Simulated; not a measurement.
# How long does CCSD(T) take for C4H13NSi?

C4H13NSi (SMILES CCC[SiH2]NC) has 19 atoms, and is taken here as neutral and with spin multiplicity 1. A run at the CCSD(T)/def2-SVP level (153 basis functions) finished in 8.7 s, on 4 threads of an AMD EPYC 9R45 (Zen 5).

Neighbour distances include: Si–N 1.74 Å, Si–C 1.89 Å, C–N 1.45 Å, C–C 1.53 to 1.54 Å. Single points, computed with an electronic-structure code. Each run used 4 threads of an AMD EPYC 9R45 (Zen 5).
- MP2 (def2-TZVPP, 379 functions; 10 frozen orbitals): 3.6 s; energy −503.58861 hartree, correlation energy −1.04877 hartree
- CCSD(T) (def2-SVP, 153 functions; 10 frozen orbitals): 8.7 s; energy −503.16332 hartree, correlation energy −0.96332 hartree

No cost ratio is given, since the runs differ in settings.

Another geometry was used too. Neighbour distances include: Si–N 1.72 Å, Si–C 1.90 Å, C–N 1.44 Å, C–C 1.52 to 1.53 Å. Single point, run with an electronic-structure code. Settings: def2-SVP (153 functions); no search from other starts. r²SCAN-D4 took 0.58 s on 4 threads of an AMD EPYC 9R45 (Zen 5). Result: energy −504.09904 hartree.

The CCSD(T)/def2-SVP run was launched with `dft run input.yaml --threads 4 --pin off --max-ram 7830MiB --events-out events.jsonl --progress --plain --runs-dir runs`.

Each time is the wall time of a single run on a host shared with other jobs, which makes it rough. The program was a development build of December 2026, and later builds may differ in speed. Unless noted, its times include a search for a lower state from other starts. Results belong to these settings; their convergence is not shown here.
